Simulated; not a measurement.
# AlSiNH4O2 at 2 levels of theory: results, times and hardware

AlSiNH4O2 has 9 atoms, and is taken here with a charge of −1 and with spin multiplicity 2. A run at the PBE0-DH/aug-cc-pVDZ level (159 basis functions) took 25 s, on 4 threads of an Arm Neoverse V1. Every run below took under a minute.

Neighbour distances include: Al–Si 2.29 Å, Si–O 1.66 Å, Si–N 1.69 Å, Al–O 1.69 to 1.74 Å. Single points, computed with an electronic-structure code. Settings: unrestricted. Each run used 4 threads of an Arm Neoverse V1.
- r²SCAN0 (6-31G*, 86 functions; also forces): 6.0 s; energy −739.38278 hartree
- PBE0-DH (aug-cc-pVDZ, 159 functions; 13 frozen orbitals): 25 s; energy −739.15075 hartree

No ratio is drawn from the two times, since the runs differ in settings.

The PBE0-DH/aug-cc-pVDZ run was launched with `dft run in.yaml --threads 4 --pin off --events-out ev --progress --plain --max-ram 10444MiB`.

Times are wall-clock times, each measured once on a host shared with other jobs, which makes it rough. The times of the program are those of a development build of December 2026. Unless noted, its times include a search for a lower state from other starts. Results belong to these settings; their convergence is not shown here.
